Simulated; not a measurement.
# Timings for Ge2Se3: PBE, RPA@PBE and more

Ge2Se3 has 5 atoms, and is taken here with a charge of −1 and with spin multiplicity 2. A run at the RPA@PBE/def2-TZVPD level (279 basis functions) finished in 21 s, on 4 threads of an Arm Neoverse V1, building on an earlier run.

Neighbour distances: Ge–Se 2.25 to 2.49 Å. Single points, computed with an electronic-structure code. Settings: def2-TZVPD (279 functions); unrestricted; no search from other starts; started from an earlier run. Hardware for each run: 4 threads of an Arm Neoverse V1.

| Method | Energy (hartree) | Correlation energy (hartree) | Wall time | Notes |
| --- | --- | --- | --- | --- |
| LDA | −11342.37976 | – | 6.0 s |  |
| PBE-D4 | −11357.23186 | – | 13 s | also forces |
| r²SCAN-D4 | −11358.86938 | – | 25 s |  |
| PBE0-D4 | −11357.55149 | – | 28 s |  |
| PBE-QIDH | −11355.92508 | – | 42 s | 45 frozen orbitals |
| MP2 | −11351.75185 | −1.27193 | 36 s | 45 frozen orbitals |
| RPA@PBE | −11352.24872 | −1.88661 | 21 s | 45 frozen orbitals |

No ratio to PBE-D4 is drawn for the higher levels, since the runs differ in settings.

The RPA@PBE run was launched with `dft run in.yaml --threads 4 --pin off --events-out ev --progress --plain --max-ram 4787MiB`.

Each time is the wall time of a single run on a host shared with other jobs, which makes it rough. The times of the program are those of a development build of December 2026. The results hold for the settings shown, and need not be converged.
